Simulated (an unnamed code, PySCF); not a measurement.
# What r²SCAN and CCSD(T) cost for C4H4FOP

C4H4FOP (SMILES Cc1coc(F)p1) has 11 atoms, and is taken here as neutral and with spin multiplicity 1. A run at the CCSD(T)/def2-SVP level (122 basis functions) took 32 s in the unnamed code, on 2 threads of an Arm Neoverse V1.

Neighbour distances include: C–P 1.72 to 1.81 Å, C–F 1.31 Å, C–O 1.33 to 1.37 Å, C–C 1.36 to 1.50 Å. Single points, computed with the unnamed code. Each one ran with 2 threads of an Arm Neoverse V1.

| Method | Basis | Energy (hartree) | Correlation energy (hartree) | Wall time | Notes |
| --- | --- | --- | --- | --- | --- |
| MP2 | def2-TZVPP (284 functions) | −670.20102 | −1.26561 | 14 s | 11 frozen orbitals |
| CCSD(T) | def2-SVP (122 functions) | −669.51548 | −1.08682 | 32 s | 11 frozen orbitals |

No ratio is drawn from the two times, since the runs differ in settings.

Another geometry was used too. Neighbour distances include: C–P 1.71 to 1.79 Å, C–F 1.33 Å, C–O 1.33 to 1.34 Å, C–C 1.36 to 1.49 Å. TDDFT calculation with polarisability, run with PySCF 2.14.0 (with in-house routines). Settings: def2-SVPD (182 functions); density fitting; PBE0 (6 singlets and 2 triplets). Result: lowest singlet excitation 5.33 eV, HOMO–LUMO gap 5.92 eV.

Neighbour distances include: C–P 1.71 to 1.79 Å, C–F 1.33 Å, C–O 1.33 to 1.34 Å, C–C 1.36 to 1.49 Å. Single point, run with the unnamed code. Settings: def2-SVP (122 functions); no search from other starts. r²SCAN-D4 took 3.3 s on 2 threads of an Arm Neoverse V1. Result: energy −670.67239 hartree.

The CCSD(T)/def2-SVP run was launched with `dft run input.yaml --threads 2 --pin off --max-ram 4350MiB --events-out events.jsonl --progress --plain --runs-dir runs`.

Times are wall-clock times, each measured once on a host shared with other jobs, which makes it rough. The unnamed code was a development build of December 2026, and later builds may differ in speed. Unless noted, its times include a search for a lower state from other starts. Results belong to these settings; their convergence is not shown here.
